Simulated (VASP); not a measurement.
# What PBE and r²SCAN cost for NaI

The system is a periodic cell of composition NaI. A run at the r²SCAN level (2 atoms, 3×3×3 k mesh) took 32 s in VASP, with 1 MPI rank on an Intel Xeon. Every run below took under a minute.

Cell: 2 atoms, edges of 4.575 Å, angles of 60°, 33.86 Å³ per atom. Single points with forces and stress, computed with VASP 6.6.1. Settings: a 3×3×3 k mesh; no spin polarisation.
- PBE (plane waves to 500 eV with PAW (I, Na_pv)): 14 s with 1 MPI rank on an Intel Xeon Platinum 8259CL (Cascade Lake); gap 3.63 eV, pressure 0.8 GPa, largest force 0.018 eV/Å
- r²SCAN (plane waves to 550 eV with PAW (I, Na_pv)): 32 s with 1 MPI rank on an Intel Xeon; gap 4.43 eV, pressure 0.1 GPa, largest force 0.019 eV/Å

No cost ratio is given, since the runs differ in hardware and settings. The time of r²SCAN includes a first step with PBE, which took 6.9 s.

Each step of the r²SCAN run was launched with `mpirun -np 1 vasp_std > vasp.out`.

Each time is the wall time of a single run on a host shared with other jobs, which makes it rough. Gaps are read on the k mesh, which can miss the band edges. The results hold for the settings shown, and need not be converged.
